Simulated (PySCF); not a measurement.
AsF5: results and run times by method

AsF5 (SMILES F[As](F)(F)(F)F) has 6 atoms, and is taken here as neutral and with spin multiplicity 1. An NMR calculation at the PBE0/pcSseg-1 level (126 basis functions) took 12 s in PySCF, on 1 thread of an Arm Neoverse V1. Every run below took under a minute.

Neighbour distances: As–F 1.69 to 1.71 Å. NMR calculations, run with PySCF 2.14.0 (with in-house routines). Settings: pcSseg-1 (126 functions); density fitting. Hardware for each run: 1 thread of an Arm Neoverse V1.

Method   HOMO–LUMO gap (eV)  Wall time  Notes
PBE0     9.64                12 s       also field gradients and fields on a grid
ωB97X-D  13.47               11 s

No ratio is drawn from the two times, since the runs differ in settings.

Each time is the wall time of a single run on a shared host, where other jobs can slow it. Results belong to these settings; their convergence is not shown here.
